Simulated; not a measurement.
Timings for Li16Nb2N8O: PBE and r²SCAN

The system is a periodic cell of composition Li16Nb2N8O. A run at the r²SCAN level (27 atoms, 5×5×5 k mesh) took 2.3 min, on 1 thread of an Arm Neoverse V1. Every run below took under five minutes.

Cell: 27 atoms, space group R-3, edges of 9.198 Å, angles of 38.1°, 9.86 Å³ per atom. Single points with forces, stress, populations and field gradients, computed with an electronic-structure code. Settings: a 5×5×5 k mesh; no spin polarisation. Hardware for each run: 1 thread of an Arm Neoverse V1.

Method  Basis        Gap (eV)  Pressure (GPa)  Largest force (eV/Å)  Wall time  Notes
PBE     PAW, 420 eV  3.49      −1.8            0.322                 58 s
r²SCAN  PAW, 500 eV  3.96      −3.7            0.487                 2.3 min    also fields on a grid

No cost ratio is given, since the runs differ in settings.

The r²SCAN run was launched with:
    dft run input.yaml --threads 1 --pin off --max-ram 2560MiB --backend cpu --events-out ev --progress --plain --runs-dir out

Times are wall-clock times, each measured once on a host shared with other jobs, which makes it rough. The times of the program are those of a development build of December 2026. Gaps are read on the k mesh, which can miss the band edges. Results belong to these settings; their convergence is not shown here.
